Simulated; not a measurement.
How long does RPA@PBE take for Mg7Al3?

Mg7Al3 has 10 atoms, and is taken here with a charge of +1 and with spin multiplicity 1. A run at the RPA@PBE/def2-TZVP level (335 basis functions) finished in 28 s, on 4 threads of an Arm Neoverse V1, building on an earlier run.

Neighbour distances: Al–Al 2.62 Å, Mg–Al 2.74 to 3.00 Å, Mg–Mg 2.98 to 3.25 Å. Single points, computed with an electronic-structure code. Settings: def2-TZVP (335 functions); no search from other starts; started from an earlier run. Each run used 4 threads of an Arm Neoverse V1.

Method        Energy (hartree)  Correlation energy (hartree)  HOMO–LUMO gap (eV)  Wall time  Notes
PBE-D4        −2126.55356       –                             1.22                13 s       also forces
B97M-V        −2127.29974       –                             1.35                39 s
r²SCAN-D4     −2127.50980       –                             1.38                26 s
CAM-B3LYP-D4  −2127.69044       –                             3.72                25 s
PBE0-D4       −2126.72550       –                             2.23                31 s
PBE-QIDH      −2126.19726       –                             –                   37 s       22 frozen orbitals
MP2           −2124.56088       −1.72996                      –                   25 s       22 frozen orbitals
RPA@PBE       −2125.34259       −2.58693                      –                   28 s       22 frozen orbitals

No ratio to PBE-D4 is drawn for the higher levels, since the runs differ in settings.

The RPA@PBE run was launched with:
    dft run in.yaml --threads 4 --pin off --events-out ev --progress --plain --max-ram 4787MiB

Each time is the wall time of a single run on a shared host, where other jobs can slow it. The times of the program are those of a development build of December 2026. The results hold for the settings shown, and need not be converged.
